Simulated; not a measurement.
# The cost of calculations on CH6AlClSi2

CH6AlClSi2 has 11 atoms, and is taken here as neutral and with spin multiplicity 1. A run at the r²SCAN-D4/def2-SVP level (116 basis functions) needed 3.0 s, on 2 threads of an Arm Neoverse V1. Every run below took under ten seconds.

Neighbour distances include: Al–Cl 2.05 Å, Si–Si 2.37 Å, Al–Si 2.54 Å, Si–C 1.91 Å. Single points, run with an electronic-structure code. Each one ran with 2 threads of an Arm Neoverse V1.

| Method | Basis | Energy (hartree) | Wall time | Notes |
| --- | --- | --- | --- | --- |
| r²SCAN-D4 | def2-SVP (116 functions) | −1322.76196 | 3.0 s | no search from other starts |
| HF | STO-3G (47 functions) | −1305.74511 | 0.26 s |  |

No ratio is drawn from the two times, since the runs differ in settings.

The r²SCAN-D4/def2-SVP run was launched with `dft run input.yaml --threads 2 --pin off --max-ram 4350MiB --events-out events.jsonl --progress --plain --runs-dir runs`.

Each time is the wall time of a single run on a shared host, where other jobs can slow it. The times of the program are those of a development build of December 2026. Unless noted, its times include a search for a lower state from other starts. Results belong to these settings; their convergence is not shown here.
